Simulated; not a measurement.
What BHLYP and RPA@HF cost for C2H7BCl2O

C2H7BCl2O (SMILES C[OH+][B-](C)(Cl)Cl) has 13 atoms, and is taken here as neutral and with spin multiplicity 3, which need not be its ground state. A run at the RPA@HF/ANO-RCC-VTZP level (286 basis functions) finished in 1.9 min, on 4 threads of an Arm Neoverse V1. Every run below took under five minutes.

Neighbour distances include: B–Cl 1.82 to 1.85 Å, C–O 1.45 Å, B–O 1.64 Å, B–C 1.58 Å. Single points, run with an electronic-structure code. Hardware for each run: 4 threads of an Arm Neoverse V1.

Method            Basis                         Energy (hartree)  Correlation energy (hartree)  Dipole (D)  Wall time  Notes
BHLYP-D3(BJ)-ATM  def2-SVPD (193 functions)     −1100.23764       –                             3.32        38 s       restricted open-shell; also forces
RPA@HF            ANO-RCC-VTZP (286 functions)  −1102.52228       −1.29524                      –           1.9 min    14 frozen orbitals; unrestricted

No cost ratio is given, since the runs differ in settings.

The RPA@HF/ANO-RCC-VTZP run was launched with:
    dft run in.yaml --threads 4 --pin off --events-out ev --progress --plain --max-ram 11315MiB

Times are wall-clock times, each measured once on a host shared with other jobs, which makes it rough. The program was a development build of December 2026, and later builds may differ in speed. Unless noted, its times include a search for a lower state from other starts. The results hold for the settings shown, and need not be converged.
